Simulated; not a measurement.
# Timings for C2H8OSiZn: HF and r²SCAN

C2H8OSiZn has 13 atoms, and is taken here as neutral and with spin multiplicity 1. A run at the r²SCAN-D4/def2-SVP level (131 basis functions) finished in 3.6 s, on 2 threads of an Arm Neoverse V1. Every run below took under ten seconds.

Neighbour distances include: Zn–O 2.20 Å, Zn–C 2.05 Å, Si–O 1.51 Å, C–C 1.53 Å. Single points, computed with an electronic-structure code. Each run used 2 threads of an Arm Neoverse V1.
- r²SCAN-D4 (def2-SVP, 131 functions; no search from other starts): 3.6 s; energy −2224.50698 hartree
- HF (STO-3G, 50 functions): 4.2 s; energy −2196.00014 hartree

No cost ratio is given, since the runs differ in settings.

The r²SCAN-D4/def2-SVP run was launched with `dft run input.yaml --threads 2 --pin off --max-ram 4350MiB --events-out events.jsonl --progress --plain --runs-dir runs`.

Times are wall-clock times, each measured once on a shared host, where other jobs can slow it. The times of the program are those of a development build of December 2026. Unless noted, its times include a search for a lower state from other starts. Results belong to these settings; their convergence is not shown here.
